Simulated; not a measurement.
CsAgF3 at 2 levels of theory: results, times and hardware

The system is a crystal of composition CsAgF3. A run at the r²SCAN level (10 atoms, 6×6×8 k mesh) finished in 29 s, on 1 thread of an Intel Xeon 6975P-C (Granite Rapids). Every run below took under five minutes.

Cell: 10 atoms, space group P4/mbm, edges of 6.575, 6.575 and 4.387 Å, angles of 90°, 18.96 Å³ per atom. Single points with forces and stress, run with an electronic-structure code. Settings: a 6×6×8 k mesh; no spin polarisation. Each run used 1 thread of an Intel Xeon 6975P-C (Granite Rapids).

Method  Basis        Gap (eV)  Pressure (GPa)  Largest force (eV/Å)  Wall time  Notes
PBE     PAW, 420 eV  none      0.0             0.000                 2.1 min    also bands on a path, DOS, Bader charges, populations and fields on a grid
r²SCAN  PAW, 500 eV  none      −2.9            0.095                 29 s

No ratio is drawn from the two times, since the runs differ in settings.

The r²SCAN run was launched with:
    dft run input.yaml --threads 1 --pin off --max-ram 2560MiB --backend cpu --events-out ev --progress --plain --runs-dir out

Each time is the wall time of a single run on a host shared with other jobs, which makes it rough. The program was a development build of December 2026, and later builds may differ in speed. The results hold for the settings shown, and need not be converged.
